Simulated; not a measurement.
# C6H4ClF: results and run times by method

C6H4ClF (SMILES FC1=CC=CC1=CCl) has 12 atoms, and is taken here as neutral and with spin multiplicity 1. A run at the CCSD(T)/def2-SVP level (136 basis functions) took 40 s, on 4 threads of an Arm Neoverse N1. Every run below took under a minute.

Neighbour distances: C–Cl 1.72 Å, C–F 1.33 Å, C–C 1.35 to 1.47 Å, C–H 1.09 Å. Single points, run with an electronic-structure code. Each one ran with 4 threads of an Arm Neoverse N1.

| Method | Basis | Energy (hartree) | Correlation energy (hartree) | Wall time | Notes |
| --- | --- | --- | --- | --- | --- |
| MP2 | def2-TZVPP (315 functions) | −789.91212 | −1.36986 | 16 s | 12 frozen orbitals |
| CCSD(T) | def2-SVP (136 functions) | −789.18639 | −1.18090 | 40 s | 12 frozen orbitals |

No cost ratio is given, since the runs differ in settings.

Another geometry was used too. Neighbour distances: C–Cl 1.70 Å, C–F 1.34 Å, C–C 1.34 to 1.46 Å, C–H 1.07 to 1.08 Å. Single point, run with an electronic-structure code. Settings: def2-SVP (136 functions); no search from other starts. r²SCAN-D4 took 3.3 s on 4 threads of an Arm Neoverse N1. Result: energy −790.42847 hartree.

The CCSD(T)/def2-SVP run was launched with `dft run input.yaml --threads 4 --pin off --max-ram 7830MiB --events-out events.jsonl --progress --plain --runs-dir runs`.

Each time is the wall time of a single run on a host shared with other jobs, which makes it rough. The program was a development build of December 2026, and later builds may differ in speed. Unless noted, its times include a search for a lower state from other starts. The results hold for the settings shown, and need not be converged.
